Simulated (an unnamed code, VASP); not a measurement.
# RbAlH4: PBEsol and r²SCAN

The system is a crystal of composition RbAlH4. A relaxation of cell and atoms at the r²SCAN+rVV10 level (12 atoms, 6×6×4 k mesh) finished in 79 s in the unnamed code, on 4 threads of an Arm Neoverse V2.

Starting cell: 12 atoms, space group Cmc2_1, edges of 7.421, 7.421 and 6.274 Å, angles of 90°, 90° and 150.4°, 14.21 Å³ per atom. Relaxation of cell and atoms, run with the unnamed code. Settings: plane waves to 500 eV with PAW; a 6×6×4 k mesh; no spin polarisation. r²SCAN+rVV10 took 79 s on 4 threads of an Arm Neoverse V2. Result: relaxed volume 14.34 Å³/atom, gap 3.37 eV.

Starting cell: 12 atoms, space group Cmc2_1, edges of 7.738, 7.738 and 6.510 Å, angles of 90°, 90° and 151.5°, 15.51 Å³ per atom. Relaxation of cell and atoms, run with VASP 6.6.1. Settings: plane waves to 500 eV with PAW (Al, H, Rb_sv); a 6×6×4 k mesh; no spin polarisation; PBEsol. Result: relaxed volume 14.18 Å³/atom, gap 2.76 eV.

The r²SCAN+rVV10 run was launched with `dft run input.yaml --threads 4 --pin off --max-ram 4608MiB --backend cpu --events-out ev --progress --plain --runs-dir out`.

Each time is the wall time of a single run on a shared host, where other jobs can slow it. The unnamed code was a development build of December 2026, and later builds may differ in speed. Gaps are read on the k mesh, which can miss the band edges. The results hold for the settings shown, and need not be converged.
